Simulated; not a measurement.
# The cost of calculations on Ag4S2

Ag4S2 has 6 atoms, and is taken here with a charge of +1 and with spin multiplicity 2. A run at the RPA@PBE/def2-TZVP level (234 basis functions) finished in 21 s, on 4 threads of an Arm Neoverse V2, building on an earlier run. Every run below took under five minutes.

Neighbour distances: Ag–Ag 2.99 to 3.41 Å, Ag–S 2.35 to 2.45 Å. Single points, run with an electronic-structure code. Settings: unrestricted; no search from other starts. Each run used 4 threads of an Arm Neoverse V2.

| Method | Basis | Energy (hartree) | Correlation energy (hartree) | Wall time | Notes |
| --- | --- | --- | --- | --- | --- |
| LDA | def2-TZVP (234 functions) | −1380.53991 | – | 3.4 s | core potential; started from an earlier run |
| PBE-D4 | def2-TZVP (234 functions) | −1384.01020 | – | 8.0 s | core potential; started from an earlier run; also forces |
| r²SCAN-D4 | def2-TZVP (234 functions) | −1384.43171 | – | 21 s | core potential; started from an earlier run |
| HF | STO-3G (126 functions) | −21372.81333 | – | 66 s |  |
| BHLYP-D4 | def2-TZVP (234 functions) | −1383.89295 | – | 16 s | core potential; started from an earlier run |
| PBE0-D4 | def2-TZVP (234 functions) | −1383.98781 | – | 17 s | core potential; started from an earlier run |
| r²SCANh-D4 | def2-TZVP (234 functions) | −1384.35938 | – | 30 s | core potential; started from an earlier run |
| MP2 | def2-TZVP (234 functions) | −1381.71620 | −2.25828 | 17 s | 10 frozen orbitals; core potential; started from an earlier run |
| RPA@PBE | def2-TZVP (234 functions) | −1382.37276 | −3.05379 | 21 s | 10 frozen orbitals; core potential; started from an earlier run |

No ratio to PBE-D4/def2-TZVP is drawn for the higher levels, since the runs differ in settings. ⟨S²⟩ of the unrestricted determinant reaches 3.75, against 0.75 for a pure spin state.

The RPA@PBE/def2-TZVP run was launched with `dft run in.yaml --threads 4 --pin off --events-out ev --progress --plain --max-ram 4787MiB`.

Each time is the wall time of a single run on a host shared with other jobs, which makes it rough. The program was a development build of December 2026, and later builds may differ in speed. Results belong to these settings; their convergence is not shown here.
